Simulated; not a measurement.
Timings for CH4KO: PBE, CCSD(T) and more

CH4KO (SMILES CO.[K+]) has 7 atoms, and is taken here with a charge of +1 and with spin multiplicity 1. A run at the CCSD(T)/def2-TZVPPD level (181 basis functions) needed 30 s, on 2 threads of an Arm Neoverse V2.

Neighbour distances: C–O 1.43 Å, O–H 0.96 Å, C–H 1.09 Å. No bond of normal length joins K and CH4O, which come within 5.18 Å. Single points, run with an electronic-structure code. Settings: def2-TZVPPD (181 functions). Hardware for each run: 2 threads of an Arm Neoverse V2.

Method     Energy (hartree)  Correlation energy (hartree)  HOMO–LUMO gap (eV)  Wall time  Notes
PBE-D4     −715.17168        –                             –                   1.7 s
r²SCAN-D4  −715.43024        –                             –                   3.3 s
B3LYP-D4   −715.55171        –                             –                   2.4 s
PBE0-D4    −715.22911        –                             5.23                1.9 s
ωB97M-V    −715.45194        –                             –                   7.5 s
CCSD(T)    −714.73717        −0.62734                      –                   30 s       7 frozen orbitals

With matching settings and hardware, r²SCAN-D4 took about 1.9 times as long as PBE-D4, ωB97M-V about 4.4 times and CCSD(T) about 17 times.

The CCSD(T) run was launched with:
    dft run in.yaml --threads 2 --pin off --events-out ev --progress --plain --max-ram 5222MiB

Each time is the wall time of a single run on a host shared with other jobs, which makes it rough. The times of the program are those of a development build of December 2026. Unless noted, its times include a search for a lower state from other starts. Results belong to these settings; their convergence is not shown here.
